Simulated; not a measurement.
# What PBEsol and HSE06 cost for Si214

The system is a supercell of composition Si214. A run at the HSE06 level (214 atoms, 1×1×1 k mesh) finished in 5.6 min, on one NVIDIA GB300 GPU and 8 threads of an Arm Neoverse V2. Every run below took under ten minutes.

Cell: 214 atoms, edges of 16.298 Å, angles of 90°, 20.23 Å³ per atom. Single point with forces, populations and analysis of states, computed with an electronic-structure code. Settings: plane waves to 420 eV with PAW; a 1×1×1 k mesh; no spin polarisation. HSE06 took 5.6 min on one NVIDIA GB300 GPU and 8 threads of an Arm Neoverse V2. Result: gap 0.58 eV, largest force 0.199 eV/Å.

Starting cell: 214 atoms, edges of 16.298 Å, angles of 90°, 20.23 Å³ per atom. Its atoms' positions may differ from those above. Relaxation of the atoms, run with an electronic-structure code. Further output: populations. Settings: plane waves to 420 eV with PAW; a 1×1×1 shifted k mesh; no spin polarisation; symmetry off. PBEsol took 46 s on one NVIDIA GB300 GPU and 8 threads of an Arm Neoverse V2. Result: gap 0.33 eV.

The HSE06 run was launched with `dft run in.yaml --threads 8 --pin off --max-ram 76000MiB --runs-dir r --events-out ev --progress --plain --backend cuda --devices 0,`.

Each time is the wall time of a single run on a host shared with other jobs, which makes it rough. Other jobs may have used the GPU too. The program was a development build of December 2026, and later builds may differ in speed. Gaps lie between the cell's highest filled and lowest empty level on the k mesh. Results belong to these settings; their convergence is not shown here.
